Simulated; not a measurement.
# GeSiHO: results and run times by method

GeSiHO has 4 atoms, and is taken here with a charge of +1 and with spin multiplicity 5, which need not be its ground state. A run at the CCSDT(Q)/cc-pVDZ level (64 basis functions) finished in 2.9 min, on 1 thread of an AMD EPYC 7R43 (Zen 3). Every run below took under five minutes.

Neighbour distances: Ge–O 1.78 Å, Si–O 1.64 Å, Ge–H 1.56 Å. Single points, computed with an electronic-structure code.

| Method | Basis | Energy (hartree) | Correlation energy (hartree) | Wall time | Hardware | Notes |
| --- | --- | --- | --- | --- | --- | --- |
| LDA | cc-pVDZ (64 functions) | −2436.93642 | – | 6.0 s | 1 thread, AMD EPYC 7R43 (Zen 3) | unrestricted |
| PBE | cc-pVDZ (64 functions) | −2441.26881 | – | 12 s | 1 thread, AMD EPYC 7R43 (Zen 3) | unrestricted |
| r²SCAN | cc-pVDZ (64 functions) | −2441.74100 | – | 20 s | 1 thread, AMD EPYC 7R43 (Zen 3) | unrestricted |
| HF | cc-pVDZ (64 functions) | −2439.29809 | – | 11 s | 1 thread, AMD EPYC 7R43 (Zen 3) | unrestricted |
| B3LYP | cc-pVDZ (64 functions) | −2441.86050 | – | 10 s | 1 thread, AMD EPYC 7R43 (Zen 3) | unrestricted |
| PBE0 | cc-pVDZ (64 functions) | −2441.33917 | – | 4.5 s | 1 thread, AMD EPYC 7R43 (Zen 3) | unrestricted |
| ωB97M-V | cc-pVDZ (64 functions) | −2441.63376 | – | 20 s | 1 thread, AMD EPYC 7R43 (Zen 3) | unrestricted |
| B2PLYP | cc-pVDZ (64 functions) | −2441.19831 | – | 15 s | 1 thread, AMD EPYC 7R43 (Zen 3) | 20 frozen orbitals; unrestricted |
| RPA@PBE | cc-pVDZ (64 functions) | −2439.74871 | −0.50087 | 13 s | 1 thread, AMD EPYC 7R43 (Zen 3) | 20 frozen orbitals; unrestricted |
| RPA@PBE | cc-pVTZ (121 functions) | −2439.99737 | −0.64033 | 14 s | 1 × NVIDIA H100 + 2 threads, AMD EPYC 7R13 (Zen 3) | 20 frozen orbitals; unrestricted |
| CCSD(T) | cc-pVDZ (64 functions) | −2439.61123 | −0.31314 | 65 s | 1 thread, AMD EPYC 7R43 (Zen 3) | 20 frozen orbitals; unrestricted |
| CCSDT | 6-31G (53 functions) | −2439.13611 | −0.20809 | 82 s | 1 thread, AMD EPYC 7R43 (Zen 3) | 20 frozen orbitals; restricted open-shell; density fitting |
| CCSDT(Q) | cc-pVDZ (64 functions) | −2439.61469 | −0.31659 | 2.9 min | 1 thread, AMD EPYC 7R43 (Zen 3) | 20 frozen orbitals; unrestricted |

No ratio to PBE/cc-pVDZ is drawn for the higher levels, because of different hardware or settings or searches for a lower state. CCSDT(Q)/cc-pVDZ lies 3.46 millihartree below CCSD(T)/cc-pVDZ. The T1 diagnostic reaches 0.087, so coupled cluster is less dependable here than usual.

The CCSDT(Q)/cc-pVDZ run was launched with `dft run in.yaml --threads 1 --pin off --events-out ev --progress --plain --max-ram 2393MiB`.

Each time is the wall time of a single run on a shared host, where other jobs can slow it. Other jobs may have used the GPU too. The program was a development build of December 2026, and later builds may differ in speed. Unless noted, its times include a search for a lower state from other starts. The results hold for the settings shown, and need not be converged.
